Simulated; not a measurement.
# Timings for CrGa31N32: PBEsol and HSE06

The system is a supercell of composition CrGa31N32 with a charge of +3 per cell. A run at the HSE06 level (64 atoms, 1×1×1 shifted k mesh) needed 15 s, on one NVIDIA GB200 GPU and 8 threads of an Arm Neoverse V2. Every run below took under a minute.

Cell: 64 atoms, edges of 8.996 Å, angles of 90°, 11.38 Å³ per atom. Single point with forces, populations and analysis of states, computed with an electronic-structure code. Settings: plane waves to 420 eV with PAW; a 1×1×1 shifted k mesh; no spin polarisation; symmetry off. HSE06 took 15 s on one NVIDIA GB200 GPU and 8 threads of an Arm Neoverse V2. Result: gap 1.96 eV, largest force 0.727 eV/Å.

The forces show that the atoms are well away from equilibrium.

Starting cell: 64 atoms, edges of 8.996 Å, angles of 90°, 11.38 Å³ per atom. Its atoms' positions may differ from those above. Relaxation of the atoms, computed with an electronic-structure code. Further output: populations. Settings: plane waves to 420 eV with PAW; a 1×1×1 shifted k mesh; no spin polarisation; symmetry off. PBEsol took 5.9 s on one NVIDIA GB200 GPU and 8 threads of an Arm Neoverse V2. Result: gap 1.05 eV.

The HSE06 run was launched with `dft run in.yaml --threads 8 --pin off --max-ram 118750MiB --runs-dir r --events-out ev --progress --plain --backend cuda --devices 0, --max-vram 170GiB`.

Times are wall-clock times, each measured once on a shared host, where other jobs can slow it. Other jobs may have used the GPU too. The program was a development build of December 2026, and later builds may differ in speed. Gaps lie between the cell's highest filled and lowest empty level on the k mesh. The 1×1×1 mesh is coarse, and a denser one would cost more. Results belong to these settings; their convergence is not shown here.
